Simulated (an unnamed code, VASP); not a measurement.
The cost of calculations on W6C6

The system is a slab of composition W6C6. A relaxation of the atoms at the r²SCAN level (12 atoms, 12×12×1 k mesh) finished in 12 min in the unnamed code, on 2 threads of an Intel Xeon at 2.1 GHz (Emerald Rapids).

Starting cell: 12 atoms, edges of 2.836, 2.912 and 28.450 Å, angles of 90°. Relaxation of the atoms, computed with the unnamed code. Further output: fields on a grid. Settings: plane waves to 500 eV with PAW; a 12×12×1 k mesh; no spin polarisation. r²SCAN took 12 min on 2 threads of an Intel Xeon at 2.1 GHz (Emerald Rapids). Result: no gap.

Another structure of this composition: 12 atoms, edges of 2.847, 2.922 and 28.495 Å, angles of 90°. Single point with forces and stress, run with VASP 6.6.1. Settings: plane waves to 520 eV with PAW (C, W_sv); a 12×12×1 k mesh; no spin polarisation; PBE with 1 MPI rank on an Intel Xeon. Result: no gap, largest force 0.049 eV/Å.

The r²SCAN run was launched with:
    dft run input.yaml --threads 2 --pin off --max-ram 5120MiB --backend cpu --events-out ev --progress --plain --runs-dir out

Times are wall-clock times, each measured once on a host shared with other jobs, which makes it rough. The unnamed code was a development build of December 2026, and later builds may differ in speed. The results hold for the settings shown, and need not be converged.
